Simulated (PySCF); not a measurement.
# What ωB97X and PBE0 cost for CH3BCl2F

CH3BCl2F (SMILES C[B-](F)(Cl)Cl) has 8 atoms, and is taken here with a charge of −1 and with spin multiplicity 1. An NMR calculation at the PBE0/pcSseg-1 level (114 basis functions) took 5.3 s in PySCF, on 1 thread of an Arm Neoverse V1. Every run below took under ten seconds.

Neighbour distances: B–Cl 1.93 Å, B–F 1.39 Å, B–C 1.60 Å, C–H 1.10 Å. NMR calculation, computed with PySCF 2.14.0 (with in-house routines). Settings: pcSseg-1 (114 functions); density fitting. PBE0 took 5.3 s on 1 thread of an Arm Neoverse V1. Result: mean C shielding 168.7 ppm, mean H shielding 31.50 ppm, HOMO–LUMO gap 9.16 eV.

The geometry is the same as above. Single point, computed with PySCF 2.14.0 (with in-house routines). Settings: ma-def2-TZVP (205 functions); density fitting. ωB97X-D3(BJ) took 7.4 s on 1 thread of an Arm Neoverse V1. Result: energy −1085.39741 hartree, HOMO–LUMO gap 9.29 eV.

Each time is the wall time of a single run on a shared host, where other jobs can slow it. The results hold for the settings shown, and need not be converged.
